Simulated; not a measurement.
# How long does CCSDT(Q) take for BGeNH?

BGeNH has 4 atoms, and is taken here as neutral and with spin multiplicity 4, which need not be its ground state. A run at the CCSDT(Q)/cc-pVDZ level (60 basis functions) needed 70 s, on 1 thread of an Arm Neoverse V1. Every run below took under five minutes.

Neighbour distances: B–Ge 1.97 Å, B–N 1.24 Å, N–H 0.99 Å. Single points, run with an electronic-structure code. Each one ran with 1 thread of an Arm Neoverse V1.

| Method | Basis | Energy (hartree) | Correlation energy (hartree) | Dipole (D) | Wall time | Notes |
| --- | --- | --- | --- | --- | --- | --- |
| PBE | cc-pVDZ (60 functions) | −2156.64893 | – | – | 3.5 s | unrestricted |
| revPBE | cc-pVDZ (60 functions) | −2156.89032 | – | – | 3.8 s | unrestricted |
| r²SCAN | cc-pVDZ (60 functions) | −2157.01355 | – | 0.06 | 12 s | unrestricted; also forces |
| HF | cc-pVDZ (60 functions) | −2154.98783 | – | – | 2.0 s | unrestricted |
| B3LYP | cc-pVDZ (60 functions) | −2157.11145 | – | – | 2.9 s | unrestricted |
| PBE0 | cc-pVDZ (60 functions) | −2156.70825 | – | 0.10 | 3.5 s | unrestricted; also forces |
| ωB97X-V | cc-pVDZ (60 functions) | −2156.83640 | – | – | 10 s | unrestricted |
| B2PLYP | cc-pVDZ (60 functions) | −2156.57108 | – | – | 7.0 s | 16 frozen orbitals; unrestricted |
| MP2 | cc-pVDZ (60 functions) | −2155.26835 | −0.28249 | – | 4.7 s | 16 frozen orbitals; restricted open-shell; also forces |
| RPA@PBE | cc-pVDZ (60 functions) | −2155.41999 | −0.47000 | – | 6.5 s | 16 frozen orbitals; unrestricted |
| FIC-NEVPT4(SD)(3,5) | STO-3G (29 functions) | −2130.48128 | – | – | 2.7 s | frozen core; restricted open-shell; density fitting |
| CCSD(T) | cc-pVDZ (60 functions) | −2155.30266 | −0.31483 | – | 16 s | 16 frozen orbitals; unrestricted; also forces |
| CCSDT(Q) | cc-pVDZ (60 functions) | −2155.30484 | −0.31701 | – | 70 s | 16 frozen orbitals; unrestricted |

No ratio to PBE/cc-pVDZ is drawn for the higher levels, because of different settings or searches for a lower state. CCSDT(Q)/cc-pVDZ lies 2.18 millihartree below CCSD(T)/cc-pVDZ.

The CCSDT(Q)/cc-pVDZ run was launched with `dft run in.yaml --threads 1 --pin off --events-out ev --progress --plain --max-ram 2393MiB`.

Each time is the wall time of a single run on a host shared with other jobs, which makes it rough. The times of the program are those of a development build of December 2026. Unless noted, its times include a search for a lower state from other starts. The results hold for the settings shown, and need not be converged.
